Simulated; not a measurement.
# C3H9MoNO at 2 levels of theory: results, times and hardware

C3H9MoNO has 15 atoms, and is taken here with a charge of +1 and with spin multiplicity 2. A run at the PBE0/def2-SVPD level (209 basis functions) finished in 52 s, on 2 threads of an Intel Xeon 6975P-C (Granite Rapids). Every run below took under five minutes.

Neighbour distances include: Mo–O 1.68 Å, Mo–N 1.72 Å, Mo–C 2.11 Å, C–N 1.42 Å. Single point, run with an electronic-structure code. Settings: def2-SVPD (209 functions); unrestricted; core potential. PBE0 took 52 s on 2 threads of an Intel Xeon 6975P-C (Granite Rapids). Result: energy −317.13625 hartree.

Neighbour distances include: Mo–O 1.68 Å, Mo–N 1.72 Å, Mo–C 2.11 Å, C–N 1.42 Å. Single point with forces, computed with an electronic-structure code. Settings: def2-mTZVPP (183 functions); unrestricted; core potential. ωB97 took 2.2 min on 4 threads of an Arm Neoverse V1. Result: energy −317.61481 hartree.

The PBE0/def2-SVPD run was launched with `dft run input.yaml --threads 2 --pin off --max-ram 6090MiB --events-out events.jsonl --progress --plain --runs-dir runs`.

Each time is the wall time of a single run on a shared host, where other jobs can slow it. The times of the program are those of a development build of December 2026. Unless noted, its times include a search for a lower state from other starts. Results belong to these settings; their convergence is not shown here.
